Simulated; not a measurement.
# The cost of calculations on GaNH5Br

GaNH5Br has 8 atoms, and is taken here as neutral and with spin multiplicity 1. A geometry optimisation at the B3LYP-D4/def2-mTZVP level (106 basis functions) finished in 98 s, on 2 threads of an Arm Neoverse V1. Every run below took under five minutes.

Neighbour distances at the start: Ga–N 1.81 Å, Br–H 1.50 Å, Ga–H 1.55 to 1.57 Å, N–H 1.00 Å. No bond of normal length joins GaNH4 and HBr, which come within 1.86 Å. Geometry optimisation, computed with an electronic-structure code. Settings: def2-mTZVP (106 functions). BHLYP-D4 took 51 s on 2 threads of an Arm Neoverse V1. Result: energy −4556.71455 hartree, dipole 1.25 D.

Neighbour distances at the start: Ga–N 1.90 Å, Br–H 1.52 Å, Ga–H 1.56 Å, N–H 1.01 Å. No bond of normal length joins GaNH4 and HBr, which come within 2.25 Å. Geometry optimisation, computed with an electronic-structure code. Settings: def2-mTZVP (106 functions). B3LYP-D4 took 98 s on 2 threads of an Arm Neoverse V1. Result: energy −4556.95212 hartree, dipole 6.12 D.

The B3LYP-D4 run was launched with `dft run input.yaml --threads 2 --pin off --max-ram 3072MiB --backend cpu --events-out ev --progress --plain --runs-dir out`.

Times are wall-clock times, each measured once on a shared host, where other jobs can slow it. The program was a development build of December 2026, and later builds may differ in speed. Unless noted, its times include a search for a lower state from other starts. Results belong to these settings; their convergence is not shown here.
